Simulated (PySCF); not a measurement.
# The cost of calculations on C8H9N

C8H9N (SMILES C#CC=C(C)C(C)C#N) has 18 atoms, and is taken here as neutral and with spin multiplicity 1. An NMR calculation at the PBE0/pcSseg-1 level (198 basis functions) took 32 s in PySCF, on 1 thread of an Arm Neoverse V2.

Neighbour distances: C–N 1.14 Å, C–C 1.20 to 1.54 Å, C–H 1.05 to 1.10 Å. NMR calculations, run with PySCF 2.14.0 (with in-house routines). Settings: density fitting. Each one ran with 1 thread of an Arm Neoverse V2.
- PBE (IGLO-II, 252 functions; also field gradients and a triplet excitation): 55 s; mean C shielding 104.9 ppm, mean H shielding 29.47 ppm, HOMO–LUMO gap 4.08 eV
- PBE0 (pcSseg-1, 198 functions; also field gradients): 32 s; mean C shielding 105.8 ppm, mean H shielding 29.10 ppm, HOMO–LUMO gap 6.04 eV
- mPW1PW91 (pcSseg-1, 198 functions): 27 s; mean C shielding 105.1 ppm, mean H shielding 29.15 ppm, HOMO–LUMO gap 6.05 eV

No ratio to PBE/IGLO-II is drawn for PBE0/pcSseg-1 or mPW1PW91/pcSseg-1, since the runs differ in settings.

Times are wall-clock times, each measured once on a host shared with other jobs, which makes it rough. The results hold for the settings shown, and need not be converged.
